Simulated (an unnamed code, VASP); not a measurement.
# What HSE06 cost for Sr6Zr3Ti3O18

The system is an interface cell of composition Sr6Zr3Ti3O18. A run at the HSE06 level (30 atoms, 6×6×1 k mesh) finished in 3.8 min in the unnamed code, on 4 threads of an Intel Xeon Platinum 8488C (Sapphire Rapids).

Cell: 30 atoms, edges of 4.130, 4.130 and 23.787 Å, angles of 90°. Single point with fields on a grid, computed with the unnamed code. Settings: plane waves to 420 eV with PAW (an earlier set); a 6×6×1 k mesh; no spin polarisation. HSE06 took 3.8 min on 4 threads of an Intel Xeon Platinum 8488C (Sapphire Rapids). Result: gap 3.20 eV.

The cell is the same as above. Single point with forces, stress and fields on a grid, run with VASP 6.6.1. Settings: plane waves to 520 eV with PAW (O, Sr_sv, Ti_sv, Zr_sv); a 6×6×1 k mesh; no spin polarisation. PBEsol result: gap 1.66 eV, largest force 0.030 eV/Å.

The HSE06 run was launched with `dft run input.yaml --threads 4 --pin off --max-ram 12288MiB --backend cpu --events-out ev --progress --plain --runs-dir out`.

Each time is the wall time of a single run on a shared host, where other jobs can slow it. The times of the unnamed code are those of a development build of December 2026. Gaps lie between the cell's highest filled and lowest empty level on the k mesh. Results belong to these settings; their convergence is not shown here.
